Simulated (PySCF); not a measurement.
# How long does PBE0 take for C4H10OSi?

C4H10OSi (SMILES COC1CC[SiH2]1) has 16 atoms, and is taken here as neutral and with spin multiplicity 1. An NMR calculation at the PBE0/pcSseg-1 level (159 basis functions) finished in 15 s in PySCF, on 1 thread of an Arm Neoverse V1. Every run below took under five minutes.

Neighbour distances include: Si–C 1.90 to 1.93 Å, C–O 1.39 Å, C–C 1.54 to 1.55 Å, Si–H 1.50 Å. NMR calculations, run with PySCF 2.14.0 (with in-house routines). Settings: density fitting. Hardware for each run: 1 thread of an Arm Neoverse V1.

| Method | Basis | Mean C shielding (ppm) | Mean H shielding (ppm) | HOMO–LUMO gap (eV) | Wall time | Notes |
| --- | --- | --- | --- | --- | --- | --- |
| CAM-B3LYP | pcSseg-2 (363 functions) | 139.4 | 28.43 | 9.08 | 93 s |  |
| PBE0 | pcSseg-1 (159 functions) | 143.2 | 28.34 | 7.22 | 15 s | continuum solvent, chloroform |

No ratio is drawn from the two times, since the runs differ in settings.

Each time is the wall time of a single run on a host shared with other jobs, which makes it rough. Results belong to these settings; their convergence is not shown here.
